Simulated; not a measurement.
# C4H7F3OSi at 3 levels of theory: results, times and hardware

C4H7F3OSi (SMILES C[Si](C)(C=O)C(F)(F)F) has 16 atoms, and is taken here as neutral and with spin multiplicity 1. A run at the CCSD(T)/def2-SVP level (165 basis functions) needed 4.4 min, on 2 threads of an Intel Xeon at 2.5 GHz (Skylake/Cascade Lake).

Neighbour distances: Si–C 1.87 to 1.93 Å, C–F 1.35 to 1.36 Å, C–O 1.21 Å, C–H 1.10 to 1.13 Å. Single points, run with an electronic-structure code. Each one ran with 2 threads of an Intel Xeon at 2.5 GHz (Skylake/Cascade Lake).

| Method | Basis | Energy (hartree) | Correlation energy (hartree) | Wall time | Notes |
| --- | --- | --- | --- | --- | --- |
| MP2 | def2-TZVPP (388 functions) | −819.66241 | −1.75575 | 72 s | 13 frozen orbitals |
| CCSD(T) | def2-SVP (165 functions) | −818.62670 | −1.46784 | 4.4 min | 13 frozen orbitals |

No cost ratio is given, since the runs differ in settings.

Another geometry was used too. Neighbour distances: Si–C 1.90 to 1.96 Å, C–F 1.35 Å, C–O 1.20 Å, C–H 1.09 to 1.11 Å. Single point, computed with an electronic-structure code. Settings: def2-SVP (165 functions); no search from other starts. r²SCAN-D4 took 6.3 s on 2 threads of an Intel Xeon at 2.5 GHz (Skylake/Cascade Lake). Result: energy −820.11650 hartree, HOMO–LUMO gap 3.23 eV.

The CCSD(T)/def2-SVP run was launched with `dft run input.yaml --threads 2 --pin off --max-ram 5220MiB --events-out events.jsonl --progress --plain --runs-dir runs`.

Each time is the wall time of a single run on a host shared with other jobs, which makes it rough. The times of the program are those of a development build of December 2026. Unless noted, its times include a search for a lower state from other starts. The results hold for the settings shown, and need not be converged.
